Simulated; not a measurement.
CH8BNSi: results and run times by method

CH8BNSi has 12 atoms, and is taken here as neutral and with spin multiplicity 1. A run at the CCSD(T)/def2-TZVPP level (247 basis functions) finished in 2.6 min, on 4 threads of an AMD EPYC. Every run below took under five minutes.

Neighbour distances include: B–Si 1.97 Å, C–N 1.40 Å, B–N 1.24 Å, Si–H 1.49 Å. No bond of normal length joins CH6BNSi and H2, which come within 3.04 Å. The geometry need not be a minimum. Single points, computed with an electronic-structure code. Each one ran with 4 threads of an AMD EPYC.

Method     Basis                       Energy (hartree)  Correlation energy (hartree)  HOMO–LUMO gap (eV)  Wall time  Notes
BLYP-D4    def2-TZVPP (247 functions)  −411.99429        –                             –                   3.5 s
PBE-D4     def2-TZVPP (247 functions)  −411.71707        –                             –                   3.5 s
B97M-V     def2-TZVPP (247 functions)  −411.96382        –                             –                   13 s
r²SCAN-D4  def2-TZVPP (247 functions)  −411.93263        –                             –                   6.0 s
HF         STO-3G (32 functions)       −405.74324        –                             –                   0.31 s
B3LYP-D4   def2-TZVPP (247 functions)  −412.08927        –                             –                   4.3 s
PBE0-D4    def2-TZVPP (247 functions)  −411.76134        –                             7.58                4.7 s
ωB97M-V    def2-TZVPP (247 functions)  −411.93947        –                             –                   12 s
PBE-QIDH   def2-TZVPP (247 functions)  −411.65284        –                             –                   9.5 s      8 frozen orbitals
MP2        def2-QZVPP (481 functions)  −411.30306        −0.67141                      –                   34 s       8 frozen orbitals
RPA@PBE    def2-TZVPP (247 functions)  −411.67940        −1.10932                      –                   11 s       8 frozen orbitals
CCSD(T)    def2-TZVPP (247 functions)  −411.32291        −0.70618                      –                   2.6 min    8 frozen orbitals

With matching settings and hardware, PBE-QIDH/def2-TZVPP took about 2.7 times as long as PBE-D4/def2-TZVPP, RPA@PBE/def2-TZVPP about 3.1 times and CCSD(T)/def2-TZVPP about 45 times. No ratio to PBE-D4/def2-TZVPP is drawn for MP2/def2-QZVPP, since the runs differ in settings.

The CCSD(T)/def2-TZVPP run was launched with:
    dft run in.yaml --threads 4 --pin off --events-out ev --progress --plain --max-ram 9574MiB

Times are wall-clock times, each measured once on a shared host, where other jobs can slow it. The times of the program are those of a development build of December 2026. Unless noted, its times include a search for a lower state from other starts. The results hold for the settings shown, and need not be converged.
